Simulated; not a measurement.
# Si3NH3: results and run times by method

Si3NH3 has 7 atoms, and is taken here as neutral and with spin multiplicity 1. A run at the r²SCAN-D4/def2-SVP level (83 basis functions) took 1.5 s, on 2 threads of an Intel Xeon Platinum 8488C (Sapphire Rapids). Every run below took under ten seconds.

Neighbour distances: Si–Si 2.28 Å, Si–N 1.60 to 1.72 Å, Si–H 1.49 to 1.51 Å. Single points, run with an electronic-structure code. Each run used 2 threads of an Intel Xeon Platinum 8488C (Sapphire Rapids).

| Method | Basis | Energy (hartree) | HOMO–LUMO gap (eV) | Wall time | Notes |
| --- | --- | --- | --- | --- | --- |
| r²SCAN-D4 | def2-SVP (83 functions) | −924.52849 | 1.56 | 1.5 s | no search from other starts |
| HF | STO-3G (35 functions) | −912.18663 | – | 0.14 s |  |

No ratio is drawn from the two times, since the runs differ in settings.

The r²SCAN-D4/def2-SVP run was launched with `dft run input.yaml --threads 2 --pin off --max-ram 4350MiB --events-out events.jsonl --progress --plain --runs-dir runs`.

Each time is the wall time of a single run on a shared host, where other jobs can slow it. The times of the program are those of a development build of December 2026. Unless noted, its times include a search for a lower state from other starts. The results hold for the settings shown, and need not be converged.
